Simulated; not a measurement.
SiN2H2ClF: results and run times by method

SiN2H2ClF (SMILES NN=[Si](F)Cl) has 7 atoms, and is taken here as neutral and with spin multiplicity 1. A run at the r²SCAN-D4/def2-SVP level (88 basis functions) needed 4.5 s, on 1 thread of an Intel Xeon at 2.5 GHz (Skylake/Cascade Lake).

Neighbour distances include: Si–Cl 1.97 Å, Si–F 1.61 Å, Si–N 1.61 Å, N–N 1.41 Å. Single points, run with an electronic-structure code. Each run used 1 thread of an Intel Xeon at 2.5 GHz (Skylake/Cascade Lake).

Method     Basis                    Energy (hartree)  HOMO–LUMO gap (eV)  Wall time  Notes
r²SCAN-D4  def2-SVP (88 functions)  −959.71203        3.13                4.5 s      no search from other starts
HF         STO-3G (35 functions)    −946.80458        –                   0.87 s

No cost ratio is given, since the runs differ in settings.

The r²SCAN-D4/def2-SVP run was launched with:
    dft run input.yaml --threads 1 --pin off --max-ram 2610MiB --events-out events.jsonl --progress --plain --runs-dir runs

Times are wall-clock times, each measured once on a shared host, where other jobs can slow it. The program was a development build of December 2026, and later builds may differ in speed. Unless noted, its times include a search for a lower state from other starts. The results hold for the settings shown, and need not be converged.
